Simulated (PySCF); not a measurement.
# C6H10O3 at 2 levels of theory: results, times and hardware

C6H10O3 (SMILES C=COC(=O)COCC) has 19 atoms, and is taken here as neutral and with spin multiplicity 1. An NMR calculation at the PBE0/pcSseg-1 level (203 basis functions) finished in 56 s in PySCF, on 1 thread of an Arm Neoverse N1.

Neighbour distances: C–O 1.20 to 1.41 Å, C–C 1.33 to 1.52 Å, C–H 1.09 to 1.11 Å. NMR calculation with field gradients, run with PySCF 2.14.0 (with in-house routines). Settings: pcSseg-1 (203 functions); density fitting. PBE0 took 56 s on 1 thread of an Arm Neoverse N1. Result: mean C shielding 89.0 ppm, mean H shielding 27.65 ppm, HOMO–LUMO gap 6.97 eV.

Neighbour distances: C–O 1.20 to 1.41 Å, C–C 1.33 to 1.52 Å, C–H 1.09 to 1.11 Å. TDDFT calculation with polarisability, run with PySCF 2.14.0 (with in-house routines). Settings: def2-SVPD (269 functions); density fitting; continuum solvent, methanol. CAM-B3LYP (6 singlets) took 72 s on 1 thread of an Intel Xeon Platinum 8488C (Sapphire Rapids). Result: lowest singlet excitation 5.84 eV, HOMO–LUMO gap 9.32 eV.

Times are wall-clock times, each measured once on a host shared with other jobs, which makes it rough. Results belong to these settings; their convergence is not shown here.
